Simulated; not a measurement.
# What PBE and r²SCAN cost for Sc3Ga

The system is a crystal of composition Sc3Ga. A run at the r²SCAN level (4 atoms, 8×8×8 k mesh) needed 11 s, on 1 thread of an Arm Neoverse V1. Every run below took under a minute.

Cell: 4 atoms, space group Pm-3m, edges of 4.387 Å, angles of 90°, 21.10 Å³ per atom. Single points with forces and stress, computed with an electronic-structure code. Settings: an 8×8×8 k mesh; no spin polarisation. Each run used 1 thread of an Arm Neoverse V1.
- PBE (plane waves to 420 eV with PAW; also bands on a path, DOS, Bader charges, populations and fields on a grid): 34 s; no gap, pressure 0.0 GPa
- r²SCAN (plane waves to 500 eV with PAW): 11 s; no gap, pressure −0.5 GPa

No cost ratio is given, since the runs differ in settings.

The r²SCAN run was launched with `dft run input.yaml --threads 1 --pin off --max-ram 2560MiB --backend cpu --events-out ev --progress --plain --runs-dir out`.

Times are wall-clock times, each measured once on a host shared with other jobs, which makes it rough. The program was a development build of December 2026, and later builds may differ in speed. The results hold for the settings shown, and need not be converged.
